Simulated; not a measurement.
IrSe at 3 levels of theory: results, times and hardware

The system is a crystal of composition IrSe. A run at the r²SCAN level (4 atoms, 10×10×6 k mesh) took 14 s, on 2 threads of an Arm Neoverse V2. Every run below took under five minutes.

Cell: 4 atoms, space group P6_3/mmc, edges of 3.834, 3.834 and 5.566 Å, angles of 90°, 90° and 120°, 17.72 Å³ per atom. Single points with forces, stress and populations, computed with an electronic-structure code. Settings: a 10×10×6 k mesh; no spin polarisation. Each run used 2 threads of an Arm Neoverse V2.

Method  Basis        Gap (eV)  Pressure (GPa)  Wall time  Notes
LDA     PAW, 420 eV  none      −9.6            5.0 s
PBEsol  PAW, 420 eV  none      −6.6            4.9 s
r²SCAN  PAW, 500 eV  none      −3.6            14 s       also fields on a grid

No ratio to LDA is drawn for r²SCAN, since the runs differ in settings.

Starting cell: 4 atoms, space group P6_3/mmc, edges of 3.834, 3.834 and 5.445 Å, angles of 90°, 90° and 120°, 17.33 Å³ per atom. Relaxation of cell and atoms, computed with an electronic-structure code. Settings: plane waves to 500 eV with PAW; a 12×12×8 k mesh; no spin polarisation. r²SCAN took 77 s on 1 thread of an Intel Xeon Platinum 8488C (Sapphire Rapids). Result: relaxed volume 17.30 Å³/atom, no gap.

The r²SCAN (single point) run was launched with:
    dft run input.yaml --threads 2 --pin off --max-ram 2662MiB --backend cpu --events-out ev --progress --plain --runs-dir out

Times are wall-clock times, each measured once on a host shared with other jobs, which makes it rough. The program was a development build of December 2026, and later builds may differ in speed. Results belong to these settings; their convergence is not shown here.
